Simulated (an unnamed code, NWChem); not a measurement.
# The cost of calculations on Si2H6SO

Si2H6SO (SMILES O=[SiH2].[SiH3]S) has 10 atoms, and is taken here as neutral and with spin multiplicity 1. A run at the r²SCAN-D4/def2-SVP level (98 basis functions) needed 1.9 s in the unnamed code, on 1 thread of an Intel Xeon Platinum 8488C (Sapphire Rapids).

Neighbour distances: Si–S 2.19 Å, Si–O 1.51 Å, S–H 1.32 Å, Si–H 1.45 to 1.46 Å. No bond of normal length joins SiH2O and SiH4S, which come within 2.71 Å. Single points, run with the unnamed code. Each one ran with 1 thread of an Intel Xeon Platinum 8488C (Sapphire Rapids).

| Method | Basis | Energy (hartree) | Wall time | Notes |
| --- | --- | --- | --- | --- |
| r²SCAN-D4 | def2-SVP (98 functions) | −1055.52469 | 1.9 s | no search from other starts |
| HF | STO-3G (38 functions) | −1041.62593 | 0.22 s |  |

No cost ratio is given, since the runs differ in settings.

Another geometry was used too. Neighbour distances: Si–S 2.14 Å, Si–O 1.52 Å, S–H 1.34 Å, Si–H 1.48 to 1.49 Å. No bond of normal length joins SiH2O and SiH4S, which come within 2.09 Å. Single point, computed with NWChem 7.3.0. Settings: 6-31G*, SVWN5. Result: energy −1051.64300 hartree.

The r²SCAN-D4/def2-SVP run was launched with `dft run input.yaml --threads 1 --pin off --max-ram 2610MiB --events-out events.jsonl --progress --plain --runs-dir runs`.

Times are wall-clock times, each measured once on a host shared with other jobs, which makes it rough. The times of the unnamed code are those of a development build of December 2026. Unless noted, its times include a search for a lower state from other starts. Results belong to these settings; their convergence is not shown here.
